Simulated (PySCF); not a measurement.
# Timings for C6H6F3N: OLYP, PBE0 and more

C6H6F3N (SMILES CC(=CC(F)(F)F)CC#N) has 16 atoms, and is taken here as neutral and with spin multiplicity 1. An NMR calculation at the PBE0/pcSseg-1 level (200 basis functions) needed 27 s in PySCF, on 1 thread of an Arm Neoverse V2. Every run below took under a minute.

Neighbour distances: C–F 1.34 to 1.35 Å, C–N 1.14 Å, C–C 1.33 to 1.51 Å, C–H 1.08 to 1.09 Å. NMR calculations, run with PySCF 2.14.0 (with in-house routines). Settings: density fitting. Hardware for each run: 1 thread of an Arm Neoverse V2.
- OLYP (pcSseg-1, 200 functions; also fields on a grid): 42 s; mean C shielding 89.3 ppm, mean H shielding 28.63 ppm, HOMO–LUMO gap 5.20 eV
- PBE0 (pcSseg-1, 200 functions; also field gradients): 27 s; mean C shielding 89.4 ppm, mean H shielding 28.59 ppm, HOMO–LUMO gap 7.37 eV
- X3LYP (3-21G, 102 functions): 8.9 s; mean C shielding 119.2 ppm, mean H shielding 30.09 ppm, HOMO–LUMO gap 7.29 eV

No ratio to OLYP/pcSseg-1 is drawn for PBE0/pcSseg-1 or X3LYP/3-21G, since the runs differ in settings.

Times are wall-clock times, each measured once on a shared host, where other jobs can slow it. The results hold for the settings shown, and need not be converged.
